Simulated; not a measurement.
How long does HSE06 take for C3H9ClSi?

The system is C3H9ClSi in a periodic box. A run at the HSE06-D3(BJ) level (14 atoms, 1×1×1 k mesh) took 9.7 s, on one NVIDIA H100 GPU and 2 threads of an AMD EPYC 7R13 (Zen 3). Every run below took under a minute.

Cell: 14 atoms, edges of 15.408, 15.908 and 16.408 Å, angles of 90°. Single points, computed with an electronic-structure code. Settings: a 1×1×1 k mesh; no spin polarisation. Each run used one NVIDIA H100 GPU and 2 threads of an AMD EPYC 7R13 (Zen 3).

Method        Basis        Gap (eV)  Largest force (eV/Å)  Wall time  Notes
LDA           PAW, 420 eV  6.30      0.448                 4.8 s      also forces
PBE           PAW, 420 eV  6.22      0.027                 4.6 s      also forces
r²SCAN        PAW, 500 eV  7.09      0.242                 10 s       also forces
HSE06-D3(BJ)  PAW, 420 eV  7.35      –                     9.7 s

No ratio to PBE is drawn for r²SCAN or HSE06-D3(BJ), since the runs differ in settings. The gap is 1.13 eV wider with HSE06-D3(BJ) than with PBE.

Times are wall-clock times, each measured once on a host shared with other jobs, which makes it rough. Other jobs may have used the GPU too. The program was a development build of December 2026, and later builds may differ in speed. Gaps lie between the cell's highest filled and lowest empty level on the k mesh. Results belong to these settings; their convergence is not shown here.
